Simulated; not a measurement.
# NaMg: results and run times by method

NaMg has 2 atoms, and is taken here with a charge of −1 and with spin multiplicity 1. A run at the full CI/aug-cc-pVTZ level (100 basis functions) needed 72 s, on 1 thread of an Intel Xeon at 2.8 GHz. Every run below took under five minutes.

Neighbour distances: Na–Mg 3.75 Å. Single points, run with an electronic-structure code. Each one ran with 1 thread of an Intel Xeon at 2.8 GHz.

| Method | Basis | Energy (hartree) | Correlation energy (hartree) | Wall time | Notes |
| --- | --- | --- | --- | --- | --- |
| PBE | aug-cc-pVTZ (100 functions) | −362.14875 | – | 27 s | unrestricted |
| r²SCAN | aug-cc-pVTZ (100 functions) | −362.32060 | – | 68 s | unrestricted; also forces |
| HF | aug-cc-pVTZ (100 functions) | −361.47462 | – | 7.0 s | unrestricted |
| B3LYP | aug-cc-pVTZ (100 functions) | −362.42426 | – | 23 s | unrestricted |
| PBE0 | aug-cc-pVTZ (100 functions) | −362.17859 | – | 1.8 s |  |
| ωB97M-V | aug-cc-pVTZ (100 functions) | −362.35415 | – | 20 s | unrestricted; also forces |
| B2PLYP | aug-cc-pVTZ (100 functions) | −362.14905 | – | 81 s | 10 frozen orbitals; unrestricted |
| MP2 | x2c-TZVPPall (64 functions) | −362.00967 | −0.04417 | 0.51 s | 10 frozen orbitals |
| RPA@PBE | aug-cc-pVTZ (100 functions) | −361.58520 | −0.12921 | 39 s | 10 frozen orbitals; unrestricted |
| CCSD(T) | aug-cc-pVTZ (100 functions) | −361.53431 | −0.06726 | 6.5 s | 10 frozen orbitals; also forces |
| BCCD(T) | aug-cc-pVTZ (100 functions) | −361.53427 | −0.06722 | 3.2 s | 10 frozen orbitals |
| CCSDT(Q) | aug-cc-pVTZ (100 functions) | −361.53527 | −0.06822 | 17 s | 10 frozen orbitals |
| full CI | aug-cc-pVTZ (100 functions) | −361.53531 | – | 72 s | 10 frozen orbitals |

With matching settings and hardware, BCCD(T)/aug-cc-pVTZ took about 1.8 times as long as PBE0/aug-cc-pVTZ, CCSDT(Q)/aug-cc-pVTZ about 9.3 times and full CI/aug-cc-pVTZ about 40 times. No ratio to PBE0/aug-cc-pVTZ is drawn for the other higher levels, since the runs differ in settings. The highest filled level lies above zero in at least one run, where the extra charge is then held only by the finite basis. ⟨S²⟩ of the unrestricted determinant reaches 0.77, against 0.00 for a pure spin state. CCSDT(Q)/aug-cc-pVTZ lies 0.96 millihartree below CCSD(T)/aug-cc-pVTZ. The T1 diagnostic reaches 0.055, so coupled cluster is less dependable here than usual.

Another geometry was used too. Neighbour distances: Na–Mg 3.24 Å. Single points, run with an electronic-structure code. Hardware for each run: 1 thread of an Arm Neoverse V2.

| Method | Basis | Energy (hartree) | Wall time | Notes |
| --- | --- | --- | --- | --- |
| PBE | aug-cc-pVTZ (100 functions) | −362.14693 | 26 s | unrestricted |
| MRCISD+Q(4,7) | def2-mTZVP (28 functions) | −361.49012 | 1.6 s | frozen core |

No cost ratio is given, since the runs differ in settings. The highest filled level lies above zero in at least one run, where the extra charge is then held only by the finite basis.

The full CI/aug-cc-pVTZ run was launched with `dft run in.yaml --threads 1 --pin off --events-out ev --progress --plain --max-ram 2393MiB`.

Each time is the wall time of a single run on a host shared with other jobs, which makes it rough. The times of the program are those of a development build of December 2026. Unless noted, its times include a search for a lower state from other starts. Results belong to these settings; their convergence is not shown here.
